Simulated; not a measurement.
# The cost of calculations on NaLiBe

NaLiBe has 3 atoms, and is taken here as neutral and with spin multiplicity 1. A run at the PBE0-D4/def2-TZVPD level (74 basis functions) needed 2.7 s, on 1 thread of an Arm Neoverse N1. Every run below took under ten seconds.

Neighbour distances: Na–Be 3.23 Å, Na–Li 2.35 Å, Li–Be 1.85 Å. Single points with forces, computed with an electronic-structure code. Settings: def2-TZVPD (74 functions). Hardware for each run: 1 thread of an Arm Neoverse N1.

| Method | Energy (hartree) | Dipole (D) | Wall time |
| --- | --- | --- | --- |
| PBE-D4 | −184.25386 | 1.25 | 6.5 s |
| PBE0-D4 | −184.27347 | 1.35 | 2.7 s |

No ratio is drawn from the two times, because of possibly different loads on the hosts.

The PBE0-D4 run was launched with `dft run input.yaml --threads 1 --pin off --max-ram 2560MiB --backend cpu --events-out ev --progress --plain --runs-dir out`.

Times are wall-clock times, each measured once on a shared host, where other jobs can slow it. The program was a development build of December 2026, and later builds may differ in speed. Unless noted, its times include a search for a lower state from other starts. Results belong to these settings; their convergence is not shown here.
